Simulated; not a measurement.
# What PBE and CCSD(T) cost for AlBNH5

AlBNH5 has 8 atoms, and is taken here as neutral and with spin multiplicity 1. A run at the CCSD(T)/def2-TZVPP level (174 basis functions) took 20 s, on 2 threads of an Arm Neoverse V2. Every run below took under a minute.

Neighbour distances include: Al–N 1.83 Å, Al–B 2.31 Å, B–N 1.37 Å, Al–H 1.58 Å. Single points, computed with an electronic-structure code. Settings: def2-TZVPP (174 functions). Each run used 2 threads of an Arm Neoverse V2.

| Method | Energy (hartree) | Correlation energy (hartree) | HOMO–LUMO gap (eV) | Wall time | Notes |
| --- | --- | --- | --- | --- | --- |
| PBE-D4 | −324.86162 | – | – | 1.5 s |  |
| r²SCAN-D4 | −325.03951 | – | – | 3.5 s |  |
| B3LYP-D4 | −325.16037 | – | – | 2.2 s |  |
| PBE0-D4 | −324.89893 | – | 7.43 | 2.0 s |  |
| ωB97M-V | −325.05565 | – | – | 7.0 s |  |
| CCSD(T) | −324.50137 | −0.45484 | – | 20 s | 7 frozen orbitals |

With matching settings and hardware, r²SCAN-D4 took about 2.3 times as long as PBE-D4, ωB97M-V about 4.7 times and CCSD(T) about 13 times.

The CCSD(T) run was launched with `dft run in.yaml --threads 2 --pin off --events-out ev --progress --plain --max-ram 4352MiB`.

Each time is the wall time of a single run on a host shared with other jobs, which makes it rough. The times of the program are those of a development build of December 2026. Unless noted, its times include a search for a lower state from other starts. The results hold for the settings shown, and need not be converged.
